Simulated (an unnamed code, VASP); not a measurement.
# Timings for InSbSe4: r²SCAN

The system is a crystal of composition InSbSe4. A relaxation of cell and atoms at the r²SCAN+rVV10 level (6 atoms, 4×4×6 k mesh) needed 33 min in VASP, with 1 MPI rank on an Intel Xeon (Emerald Rapids).

Starting cell: 6 atoms, space group Cmmm, edges of 6.339, 6.339 and 4.099 Å, angles of 90°, 90° and 91.6°, 27.44 Å³ per atom. Relaxation of cell and atoms, computed with VASP 6.6.1. Settings: plane waves to 550 eV with PAW (In_d, Sb, Se); a 4×4×6 k mesh; no spin polarisation. r²SCAN+rVV10 took 33 min with 1 MPI rank on an Intel Xeon (Emerald Rapids). Result: relaxed volume 27.55 Å³/atom, no gap.

The time of r²SCAN+rVV10 includes a first relaxation with PBE, which took 6.5 min.

Starting cell: 6 atoms, space group Cmmm, edges of 6.436, 6.436 and 4.312 Å, angles of 90°, 90° and 91.4°, 29.75 Å³ per atom. Relaxation of cell and atoms, computed with the unnamed code. Settings: plane waves to 420 eV with PAW; a 4×4×6 k mesh; no spin polarisation; PBEsol. Result: relaxed volume 27.44 Å³/atom, no gap.

Each step of the r²SCAN+rVV10 run was launched with `mpirun -np 1 vasp_std > vasp.out`.

Times are wall-clock times, each measured once on a shared host, where other jobs can slow it. The results hold for the settings shown, and need not be converged.
